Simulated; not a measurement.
# Ga48N2O70: results and run times by method

The system is a supercell of composition Ga48N2O70 with a charge of −2 per cell. A run at the HSE06 level (120 atoms, 1×1×1 shifted k mesh) needed 83 s, on one NVIDIA GB300 GPU and 8 threads of an Arm Neoverse V2. Every run below took under five minutes.

Cell: 120 atoms, edges of 12.277, 9.142 and 11.621 Å, angles of 90°, 103.7° and 90°, 10.56 Å³ per atom. Single point with forces, populations and analysis of states, computed with an electronic-structure code. Settings: plane waves to 420 eV with PAW; a 1×1×1 shifted k mesh; no spin polarisation; symmetry off. HSE06 took 83 s on one NVIDIA GB300 GPU and 8 threads of an Arm Neoverse V2. Result: gap 2.48 eV, largest force 0.219 eV/Å.

Starting cell: 120 atoms, edges of 12.277, 9.142 and 11.621 Å, angles of 90°, 103.7° and 90°, 10.56 Å³ per atom. Its atoms' positions may differ from those above. Relaxation of the atoms, computed with an electronic-structure code. Further output: populations. Settings: plane waves to 420 eV with PAW; a 1×1×1 shifted k mesh; no spin polarisation; symmetry off. PBEsol took 12 s on one NVIDIA GB300 GPU and 8 threads of an Arm Neoverse V2. Result: gap 1.05 eV.

The HSE06 run was launched with `dft run in.yaml --threads 8 --pin off --max-ram 118750MiB --runs-dir r --events-out ev --progress --plain --backend cuda --devices 0,`.

Each time is the wall time of a single run on a host shared with other jobs, which makes it rough. Other jobs may have used the GPU too. The times of the program are those of a development build of December 2026. Gaps lie between the cell's highest filled and lowest empty level on the k mesh. Results belong to these settings; their convergence is not shown here.
